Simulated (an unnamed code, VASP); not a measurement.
# Timings for Ga8Si16P8: PBE, HSE06 and more

The system is an interface cell of composition Ga8Si16P8. A run at the HSE06 level (32 atoms, 4×3×1 k mesh) needed 27 s in the unnamed code, on one NVIDIA H100 GPU and 4 threads of an AMD EPYC 7R13 (Zen 3).

Cell: 32 atoms, edges of 3.846, 5.438 and 30.740 Å, angles of 90°. Single points with forces, populations and analysis of states, run with the unnamed code. Settings: a 4×3×1 k mesh; no spin polarisation. Each one ran with one NVIDIA H100 GPU and 4 threads of an AMD EPYC 7R13 (Zen 3).

| Method | Basis | Gap (eV) | Largest force (eV/Å) | Wall time |
| --- | --- | --- | --- | --- |
| r²SCAN | PAW, 500 eV | 1.01 | 0.045 | 4.6 s |
| HSE06 | PAW, 420 eV | 1.40 | 0.113 | 27 s |

No cost ratio is given, since the runs differ in settings.

Another structure of this composition: 32 atoms, edges of 3.868, 5.470 and 31.100 Å, angles of 90°. Single point with forces, stress and fields on a grid, run with VASP 6.6.1. Settings: plane waves to 400 eV with PAW (Ga_d, P, Si); an 8×6×1 k mesh; no spin polarisation. PBE result: gap 0.81 eV, largest force 0.014 eV/Å.

The HSE06 run was launched with `dft run in.yaml --threads 4 --pin off --max-ram 42750MiB --runs-dir r --events-out ev --progress --plain --backend cuda --devices 0, --max-vram 37GiB`.

Each time is the wall time of a single run on a shared host, where other jobs can slow it. Other jobs may have used the GPU too. The times of the unnamed code are those of a development build of December 2026. Gaps lie between the cell's highest filled and lowest empty level on the k mesh. The results hold for the settings shown, and need not be converged.
